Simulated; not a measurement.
# The cost of calculations on OsO4

The system is a crystal of composition OsO4. A run at the r²SCAN level (5 atoms, 6×6×6 k mesh) took 26 s, on 1 thread of an Arm Neoverse V2. Every run below took under a minute.

Cell: 5 atoms, space group C2, edges of 4.884, 4.884 and 4.750 Å, angles of 114.5°, 114.5° and 55.1°, 16.43 Å³ per atom. Single points with forces and stress, computed with an electronic-structure code. Settings: no spin polarisation.
- PBE (plane waves to 420 eV with PAW; 7×7×6 mesh): 8.6 s on 2 threads of an Arm Neoverse V2; gap 4.29 eV, pressure 27.7 GPa, largest force 6.540 eV/Å
- r²SCAN (plane waves to 500 eV with PAW; 6×6×6 mesh): 26 s on 1 thread of an Arm Neoverse V2; gap 4.55 eV, pressure 22.8 GPa, largest force 5.760 eV/Å

No cost ratio is given, since the runs differ in hardware and settings. The forces show that the atoms are well away from equilibrium.

The r²SCAN run was launched with `dft run input.yaml --threads 1 --pin off --max-ram 2560MiB --backend cpu --events-out ev --progress --plain --runs-dir out`.

Each time is the wall time of a single run on a host shared with other jobs, which makes it rough. The program was a development build of December 2026, and later builds may differ in speed. Gaps are read on the k mesh, which can miss the band edges. Results belong to these settings; their convergence is not shown here.
